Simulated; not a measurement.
# How long does CCSDTQ take for AlAsH2?

AlAsH2 has 4 atoms, and is taken here with a charge of +1 and with spin multiplicity 4, which need not be its ground state. A run at the CCSDTQ/cc-pVDZ level (55 basis functions) took 53 s, on one NVIDIA H100 GPU and 2 threads of an AMD EPYC 7R13 (Zen 3). Every run below took under a minute.

Neighbour distances: Al–As 2.47 Å, As–H 1.53 Å, Al–H 1.61 Å. Single points, computed with an electronic-structure code.

| Method | Basis | Energy (hartree) | Correlation energy (hartree) | Wall time | Hardware | Notes |
| --- | --- | --- | --- | --- | --- | --- |
| PBE | cc-pVTZ (105 functions) | −2478.67976 | – | 6.5 s | 1 × NVIDIA H100 + 2 threads, AMD EPYC 7R13 (Zen 3) | unrestricted |
| r²SCAN | cc-pVTZ (105 functions) | −2479.11966 | – | 6.0 s | 1 × NVIDIA H100 + 2 threads, AMD EPYC 7R13 (Zen 3) | unrestricted; also forces |
| HF | cc-pVTZ (105 functions) | −2477.00107 | – | 1.6 s | 1 thread, AMD EPYC 7R13 (Zen 3) | unrestricted |
| B3LYP | cc-pVTZ (105 functions) | −2479.21979 | – | 4.0 s | 1 × NVIDIA H100 + 2 threads, AMD EPYC 7R13 (Zen 3) | unrestricted |
| BHLYP | cc-pVTZ (105 functions) | −2479.14472 | – | 7.0 s | 1 × NVIDIA H100 + 2 threads, AMD EPYC 7R13 (Zen 3) | unrestricted |
| ωB97M-V | cc-pVTZ (105 functions) | −2479.00495 | – | 12 s | 1 × NVIDIA H100 + 2 threads, AMD EPYC 7R13 (Zen 3) | unrestricted; also forces |
| B2PLYP | cc-pVTZ (105 functions) | −2478.62297 | – | 6.0 s | 1 × NVIDIA H100 + 2 threads, AMD EPYC 7R13 (Zen 3) | 19 frozen orbitals; unrestricted |
| RPA@PBE | cc-pVTZ (105 functions) | −2477.29449 | −0.33035 | 9.5 s | 1 × NVIDIA H100 + 2 threads, AMD EPYC 7R13 (Zen 3) | 19 frozen orbitals; unrestricted |
| CCSD(T) | cc-pVTZ (105 functions) | −2477.17925 | −0.17815 | 9.0 s | 1 × NVIDIA H100 + 2 threads, AMD EPYC 7R13 (Zen 3) | 19 frozen orbitals; unrestricted; also forces |
| CCSDT(Q) | cc-pVTZ (105 functions) | −2477.18091 | −0.17981 | 14 s | 1 × NVIDIA H100 + 2 threads, AMD EPYC 7R13 (Zen 3) | 19 frozen orbitals; unrestricted |
| CCSDTQ | cc-pVDZ (55 functions) | −2477.06602 | −0.15459 | 53 s | 1 × NVIDIA H100 + 2 threads, AMD EPYC 7R13 (Zen 3) | 19 frozen orbitals; restricted open-shell |

No ratio to PBE/cc-pVTZ is drawn for the higher levels, because of different settings or searches for a lower state. CCSDT(Q)/cc-pVTZ lies 1.66 millihartree below CCSD(T)/cc-pVTZ. The T1 diagnostic reaches 0.047, so coupled cluster is less dependable here than usual.

The CCSDTQ/cc-pVDZ run was launched with `dft run in.yaml --threads 2 --pin off --events-out ev --progress --plain --max-ram 24576MiB --backend cuda --devices 0, --max-vram 18GiB`.

Times are wall-clock times, each measured once on a host shared with other jobs, which makes it rough. Other jobs may have used the GPU too. The times of the program are those of a development build of December 2026. Unless noted, its times include a search for a lower state from other starts. Results belong to these settings; their convergence is not shown here.
